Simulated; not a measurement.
# What PBE and r²SCAN cost for PtTe2

The system is a crystal of composition PtTe2. A run at the r²SCAN level (6 atoms, 4×4×6 k mesh) needed 12 s, on 2 threads of an AMD EPYC 7R13 (Zen 3). Every run below took under a minute.

Cell: 6 atoms, space group P4_2/mnm, edges of 6.227, 6.227 and 4.222 Å, angles of 90°, 27.28 Å³ per atom. Single points with forces, stress and bands on a path, run with an electronic-structure code. Settings: a 4×4×6 k mesh; no spin polarisation. Each one ran with 2 threads of an AMD EPYC 7R13 (Zen 3).

| Method | Basis | Gap (eV) | Pressure (GPa) | Largest force (eV/Å) | Wall time |
| --- | --- | --- | --- | --- | --- |
| PBE | PAW, 420 eV | none | 1.6 | 0.032 | 11 s |
| r²SCAN | PAW, 500 eV | none | 0.0 | 0.001 | 12 s |

No ratio is drawn from the two times, since the runs differ in settings.

Starting cell: 6 atoms, space group P4_2/mnm, edges of 6.260, 6.260 and 4.255 Å, angles of 90°, 27.78 Å³ per atom. Relaxation of cell and atoms, computed with an electronic-structure code. Further output: fields on a grid. Settings: plane waves to 500 eV with PAW; a 4×4×6 k mesh; no spin polarisation. r²SCAN took 48 s on 2 threads of an AMD EPYC 7R13 (Zen 3). Result: relaxed volume 27.28 Å³/atom, no gap.

The r²SCAN (single point) run was launched with `dft run input.yaml --threads 2 --pin off --max-ram 20275MiB --backend cpu --events-out ev --progress --plain --runs-dir out`.

Each time is the wall time of a single run on a host shared with other jobs, which makes it rough. The program was a development build of December 2026, and later builds may differ in speed. The results hold for the settings shown, and need not be converged.
